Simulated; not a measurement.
# Timings for C6H4N2S: r²SCAN, CCSD(T) and more

C6H4N2S (SMILES C=Cc1csc(C#N)n1) has 13 atoms, and is taken here as neutral and with spin multiplicity 1. A run at the CCSD(T)/def2-SVP level (150 basis functions) took 2.1 min, on 2 threads of an Intel Xeon at 2.5 GHz (Skylake/Cascade Lake).

Neighbour distances: C–S 1.72 to 1.76 Å, C–N 1.16 to 1.37 Å, C–C 1.34 to 1.47 Å, C–H 1.09 Å. Single points, computed with an electronic-structure code. Each run used 2 threads of an Intel Xeon at 2.5 GHz (Skylake/Cascade Lake).

| Method | Basis | Energy (hartree) | Correlation energy (hartree) | Wall time | Notes |
| --- | --- | --- | --- | --- | --- |
| MP2 | def2-TZVPP (346 functions) | −737.54196 | −1.49240 | 65 s | 13 frozen orbitals |
| CCSD(T) | def2-SVP (150 functions) | −736.84365 | −1.31732 | 2.1 min | 13 frozen orbitals |

No cost ratio is given, since the runs differ in settings.

Another geometry was used too. Neighbour distances: C–S 1.71 to 1.77 Å, C–N 1.15 to 1.35 Å, C–C 1.33 to 1.45 Å, C–H 1.07 to 1.08 Å. Single point, computed with an electronic-structure code. Settings: def2-SVP (150 functions); no search from other starts. r²SCAN-D4 took 2.4 s on 4 threads of an Arm Neoverse V2. Result: energy −738.09340 hartree.

The CCSD(T)/def2-SVP run was launched with `dft run input.yaml --threads 2 --pin off --max-ram 5220MiB --events-out events.jsonl --progress --plain --runs-dir runs`.

Each time is the wall time of a single run on a host shared with other jobs, which makes it rough. The times of the program are those of a development build of December 2026. Unless noted, its times include a search for a lower state from other starts. The results hold for the settings shown, and need not be converged.
